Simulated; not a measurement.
# The cost of calculations on GaGeSiHO

GaGeSiHO has 5 atoms, and is taken here as neutral and with spin multiplicity 1. A run at the CCSD(T)/def2-SVP level (101 basis functions) took 15 s, on 1 thread of an Intel Xeon 6975P-C (Granite Rapids).

Neighbour distances include: Ga–Ge 2.79 Å, Ge–Si 2.45 Å, Ge–O 2.24 Å, Ga–O 2.02 Å. Single points, computed with an electronic-structure code. Hardware for each run: 1 thread of an Intel Xeon 6975P-C (Granite Rapids).
- PBE0 (def2-TZVPD, 200 functions; also forces): 9.3 s; energy −4366.51857 hartree, HOMO–LUMO gap 3.12 eV, dipole 0.70 D
- MP2 (def2-TZVPP, 183 functions; 24 frozen orbitals): 12 s; energy −4363.82301 hartree, correlation energy −0.78623 hartree
- CCSD(T) (def2-SVP, 101 functions; 24 frozen orbitals): 15 s; energy −4363.04432 hartree, correlation energy −0.71907 hartree

No ratio to PBE0/def2-TZVPD is drawn for MP2/def2-TZVPP or CCSD(T)/def2-SVP, since the runs differ in settings.

Another geometry was used too. Neighbour distances include: Ga–Ge 2.90 Å, Ge–Si 2.40 Å, Ge–O 2.27 Å, Ga–O 1.86 Å. Single point, run with an electronic-structure code. Settings: def2-SVP (101 functions); no search from other starts. r²SCAN-D4 took 1.8 s on 1 thread of an Intel Xeon 6975P-C (Granite Rapids). Result: energy −4366.45193 hartree, HOMO–LUMO gap 1.83 eV.

The CCSD(T)/def2-SVP run was launched with `dft run input.yaml --threads 1 --pin off --max-ram 2610MiB --events-out events.jsonl --progress --plain --runs-dir runs`.

Each time is the wall time of a single run on a host shared with other jobs, which makes it rough. The program was a development build of December 2026, and later builds may differ in speed. Unless noted, its times include a search for a lower state from other starts. Results belong to these settings; their convergence is not shown here.
